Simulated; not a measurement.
What PBE and r²SCAN cost for BeOsSe3

The system is a crystal of composition BeOsSe3. A run at the r²SCAN level (10 atoms, 12×12×2 k mesh) finished in 26 s, on 1 thread of an AMD EPYC 9R45 (Zen 5).

Cell: 10 atoms, space group P6_3/mmc, edges of 3.991, 3.991 and 14.947 Å, angles of 90°, 90° and 120°, 20.62 Å³ per atom. Single points with forces and stress, run with an electronic-structure code. Settings: no spin polarisation. Hardware for each run: 1 thread of an AMD EPYC 9R45 (Zen 5).

Method  Basis        k mesh   Gap (eV)  Pressure (GPa)  Largest force (eV/Å)  Wall time
PBE     PAW, 420 eV  6×6×2    none      0.1             0.019                 4.3 s
r²SCAN  PAW, 500 eV  12×12×2  none      −1.8            0.189                 26 s

No ratio is drawn from the two times, since the runs differ in settings.

The r²SCAN run was launched with:
    dft run input.yaml --threads 1 --pin off --max-ram 2560MiB --backend cpu --events-out ev --progress --plain --runs-dir out

Each time is the wall time of a single run on a host shared with other jobs, which makes it rough. The times of the program are those of a development build of December 2026. Results belong to these settings; their convergence is not shown here.
